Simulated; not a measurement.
# C6H6BN: results and run times by method

C6H6BN (SMILES BC1=C(C#N)CC=C1) has 14 atoms, and is taken here as neutral and with spin multiplicity 1. A run at the CCSD(T)/def2-SVP level (142 basis functions) needed 20 s, on 2 threads of an Intel Xeon 6975P-C (Granite Rapids). Every run below took under a minute.

Neighbour distances include: C–N 1.16 Å, C–C 1.35 to 1.50 Å, B–C 1.55 Å, C–H 1.09 to 1.11 Å. Single points, run with an electronic-structure code. Each one ran with 2 threads of an Intel Xeon 6975P-C (Granite Rapids).

| Method | Basis | Energy (hartree) | Correlation energy (hartree) | Wall time | Notes |
| --- | --- | --- | --- | --- | --- |
| MP2 | def2-TZVPP (332 functions) | −311.11273 | −1.22205 | 17 s | 8 frozen orbitals |
| CCSD(T) | def2-SVP (142 functions) | −310.65366 | −1.10606 | 20 s | 8 frozen orbitals |

No ratio is drawn from the two times, since the runs differ in settings.

Another geometry was used too. Neighbour distances include: C–N 1.15 Å, C–C 1.34 to 1.50 Å, B–C 1.54 Å, C–H 1.07 to 1.09 Å. Single point, computed with an electronic-structure code. Settings: def2-SVP (142 functions); no search from other starts. r²SCAN-D4 took 2.5 s on 2 threads of an Intel Xeon 6975P-C (Granite Rapids). Result: energy −311.36227 hartree, HOMO–LUMO gap 2.78 eV.

The CCSD(T)/def2-SVP run was launched with `dft run input.yaml --threads 2 --pin off --max-ram 5220MiB --events-out events.jsonl --progress --plain --runs-dir runs`.

Each time is the wall time of a single run on a host shared with other jobs, which makes it rough. The times of the program are those of a development build of December 2026. Unless noted, its times include a search for a lower state from other starts. Results belong to these settings; their convergence is not shown here.
